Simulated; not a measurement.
# Timings for CGe: PBE, full CI and more

CGe has 2 atoms, and is taken here with a charge of +1 and with spin multiplicity 2. A run at the full CI/cc-pVDZ level (41 basis functions) needed 3.3 min, on 1 thread of an Intel Xeon at 2.6 GHz. Every run below took under five minutes.

Neighbour distances: Ge–C 2.10 Å. The geometry need not be a minimum. Single points, run with an electronic-structure code. Settings: cc-pVDZ (41 functions). Each run used 1 thread of an Intel Xeon at 2.6 GHz.

| Method | Energy (hartree) | Correlation energy (hartree) | Wall time | Notes |
| --- | --- | --- | --- | --- |
| PBE | −2114.17931 | – | 7.5 s | unrestricted |
| r²SCAN | −2114.50342 | – | 20 s | unrestricted |
| HF | −2112.74111 | – | 3.9 s | unrestricted |
| B3LYP | −2114.58967 | – | 9.5 s | unrestricted |
| PBE0 | −2114.22749 | – | 8.5 s | unrestricted |
| ωB97M-V | −2114.40980 | – | 16 s | unrestricted |
| PBE-QIDH | −2113.81473 | – | 10 s | 15 frozen orbitals; unrestricted |
| MP2 | −2112.84604 | −0.10492 | 6.5 s | 15 frozen orbitals; unrestricted |
| RPA@PBE | −2112.97442 | −0.26796 | 11 s | 15 frozen orbitals; unrestricted |
| SC-NEVPT2(3,3) | −2112.83777 | – | 7.0 s | frozen core; restricted open-shell |
| CCSD(T) | −2112.88033 | −0.17068 | 18 s | 15 frozen orbitals; restricted open-shell |
| CCSDT(Q) | −2112.88308 | −0.17344 | 23 s | 15 frozen orbitals; restricted open-shell |
| full CI | −2112.88333 | – | 3.3 min | 15 frozen orbitals; restricted open-shell |

No ratio to PBE is drawn for the higher levels, because of different settings or searches for a lower state. ⟨S²⟩ of the unrestricted determinant reaches 1.78, against 0.75 for a pure spin state. CCSDT(Q) lies 2.75 millihartree below CCSD(T).

Another geometry was used too. Neighbour distances: Ge–C 1.91 Å. Single points, run with an electronic-structure code.

| Method | Basis | Energy (hartree) | Wall time | Hardware | Notes |
| --- | --- | --- | --- | --- | --- |
| PBE | cc-pVTZ (73 functions) | −2114.25796 | 14 s | 1 thread, AMD EPYC 7R13 (Zen 3) | unrestricted |
| full CI | cc-pVDZ (41 functions) | −2112.88171 | 9.5 s | 1 × NVIDIA H100 + 2 threads, AMD EPYC 7R13 (Zen 3) | 15 frozen orbitals; restricted open-shell |

No cost ratio is given, since the runs differ in hardware and settings. ⟨S²⟩ of the unrestricted determinant reaches 1.76, against 0.75 for a pure spin state.

The full CI/cc-pVDZ (CPU) run was launched with `dft run in.yaml --threads 1 --pin off --events-out ev --progress --plain --max-ram 2393MiB`.

Each time is the wall time of a single run on a shared host, where other jobs can slow it. Other jobs may have used the GPU too. The program was a development build of December 2026, and later builds may differ in speed. Unless noted, its times include a search for a lower state from other starts. Results belong to these settings; their convergence is not shown here.
